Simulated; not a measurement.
# CH4OSe at 11 levels of theory: results, times and hardware

CH4OSe (SMILES C=O.[SeH2]) has 7 atoms, and is taken here as neutral and with spin multiplicity 1. A run at the CCSD(T)/def2-TZVPPD level (202 basis functions) took 16 s, on 4 threads of an AMD EPYC 9R45 (Zen 5). Every run below took under a minute.

Neighbour distances: C–O 1.20 Å, Se–H 1.47 Å, C–H 1.11 Å. No bond of normal length joins CH2O and H2Se, which come within 3.31 Å. Single points, computed with an electronic-structure code. Each one ran with 4 threads of an AMD EPYC 9R45 (Zen 5).

| Method | Basis | Energy (hartree) | Correlation energy (hartree) | HOMO–LUMO gap (eV) | Wall time | Notes |
| --- | --- | --- | --- | --- | --- | --- |
| PBE-D4 | def2-TZVPPD (202 functions) | −2516.81129 | – | – | 0.50 s |  |
| revPBE-D4 | def2-TZVPPD (202 functions) | −2517.08464 | – | – | 0.50 s |  |
| B97M-V | def2-TZVPPD (202 functions) | −2516.84196 | – | – | 1.9 s |  |
| r²SCAN-D4 | def2-TZVPPD (202 functions) | −2517.22778 | – | – | 0.80 s |  |
| HF | STO-3G (32 functions) | −2487.04478 | – | – | 0.05 s |  |
| B3LYP-D4 | def2-TZVPPD (202 functions) | −2517.35287 | – | – | 0.75 s |  |
| PBE0-D4 | def2-TZVPPD (202 functions) | −2516.88864 | – | 6.29 | 0.70 s |  |
| ωB97M-V | def2-TZVPPD (202 functions) | −2517.11867 | – | – | 1.8 s |  |
| B2PLYP | def2-TZVPPD (202 functions) | −2516.84088 | – | – | 1.2 s | 11 frozen orbitals |
| MP2 | def2-QZVPPD (359 functions) | −2515.99241 | −1.01747 | – | 3.9 s | 11 frozen orbitals |
| CCSD(T) | def2-TZVPPD (202 functions) | −2515.66031 | −0.73750 | – | 16 s | 11 frozen orbitals |

With matching settings and hardware, ωB97M-V/def2-TZVPPD took about as long as B97M-V/def2-TZVPPD, B2PLYP/def2-TZVPPD about 0.68 times as long and CCSD(T)/def2-TZVPPD about 8.7 times as long. A ratio under one can come from fewer iterations or a quieter host. No ratio to B97M-V/def2-TZVPPD is drawn for B3LYP-D4/def2-TZVPPD, PBE0-D4/def2-TZVPPD or MP2/def2-QZVPPD, because of different settings or a very short run.

The CCSD(T)/def2-TZVPPD run was launched with `dft run in.yaml --threads 4 --pin off --events-out ev --progress --plain --max-ram 9574MiB`.

Times are wall-clock times, each measured once on a shared host, where other jobs can slow it. The program was a development build of December 2026, and later builds may differ in speed. Unless noted, its times include a search for a lower state from other starts. The results hold for the settings shown, and need not be converged.
